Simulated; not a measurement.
What PBE and CCSD(T) cost for AlBH4O2ClF

AlBH4O2ClF (SMILES OBF.[OH][AlH][Cl]) has 10 atoms, and is taken here as neutral and with spin multiplicity 1. A run at the CCSD(T)/def2-SVP level (112 basis functions) finished in 23 s, on 1 thread of an Intel Xeon at 2.7 GHz.

Neighbour distances include: Al–Cl 2.10 Å, Al–O 1.68 Å, B–F 1.33 Å, B–O 1.34 Å. No bond of normal length joins BH2OF and AlH2OCl, which come within 2.42 Å. Single points, run with an electronic-structure code. Settings: def2-SVP (112 functions). Each run used 1 thread of an Intel Xeon at 2.7 GHz.

Method            Energy (hartree)  Correlation energy (hartree)  Wall time  Notes
PBE               −979.32948        –                             2.6 s
SVWN5             −975.41999        –                             1.5 s
B3LYP-D3(BJ)-ATM  −980.01416        –                             3.9 s
HSE06-D4          −979.38221        –                             3.9 s
ωB97M-V           −979.84058        –                             17 s
B2PLYP            −979.46308        –                             5.4 s      14 frozen orbitals
RPA@PBE           −978.64433        −1.31019                      4.5 s      14 frozen orbitals
CCSD(T)           −978.29094        −0.90114                      23 s       14 frozen orbitals

At the same numerical settings on the same kind of machine, ωB97M-V took about 6.7 times as long as PBE, B2PLYP about 2.1 times and RPA@PBE about 1.8 times. No ratio to PBE is drawn for CCSD(T), since the runs differ in settings.

The CCSD(T) run was launched with:
    dft run in.yaml --threads 1 --pin off --max-ram 2610MiB --events-out events.jsonl --progress --plain --runs-dir runs

Times are wall-clock times, each measured once on a shared host, where other jobs can slow it. The times of the program are those of a development build of December 2026. Unless noted, its times include a search for a lower state from other starts. Results belong to these settings; their convergence is not shown here.
